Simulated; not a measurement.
# The cost of calculations on AlB6

AlB6 has 7 atoms, and is taken here with a charge of +1 and with spin multiplicity 1. A run at the CCSD(T)/def2-TZVPP level (228 basis functions) needed 8.0 s, on one NVIDIA H100 GPU and 2 threads of an AMD EPYC 7R13 (Zen 3), building on an earlier run. Every run below took under ten seconds.

Neighbour distances: Al–B 2.09 to 2.43 Å, B–B 1.57 to 1.81 Å. Single points, computed with an electronic-structure code. Settings: no search from other starts.

| Method | Basis | Energy (hartree) | Correlation energy (hartree) | HOMO–LUMO gap (eV) | Wall time | Hardware | Notes |
| --- | --- | --- | --- | --- | --- | --- | --- |
| PBE-D4 | def2-TZVP (223 functions) | −390.67693 | – | 0.50 | 2.7 s | 2 threads, AMD EPYC 7R13 (Zen 3) | started from an earlier run |
| PBE0-D4 | def2-TZVP (223 functions) | −390.71046 | – | 2.10 | 4.2 s | 2 threads, AMD EPYC 7R13 (Zen 3) |  |
| r²SCAN0-D4 | def2-TZVP (223 functions) | −390.88308 | – | 2.22 | 6.0 s | 2 threads, AMD EPYC 7R13 (Zen 3) | started from an earlier run |
| CCSD(T) | def2-TZVPP (228 functions) | −390.16355 | −0.69130 | – | 8.0 s | 1 × NVIDIA H100 + 2 threads, AMD EPYC 7R13 (Zen 3) | 11 frozen orbitals; started from an earlier run |

No ratio to PBE-D4/def2-TZVP is drawn for PBE0-D4/def2-TZVP, r²SCAN0-D4/def2-TZVP or CCSD(T)/def2-TZVPP, because of different hardware or settings or a start from an earlier run.

The CCSD(T)/def2-TZVPP run was launched with `dft run in.yaml --threads 2 --pin off --events-out ev --progress --plain --max-ram 32768MiB --backend cuda --devices 0, --max-vram 18GiB`.

Each time is the wall time of a single run on a host shared with other jobs, which makes it rough. Other jobs may have used the GPU too. The times of the program are those of a development build of December 2026. Results belong to these settings; their convergence is not shown here.
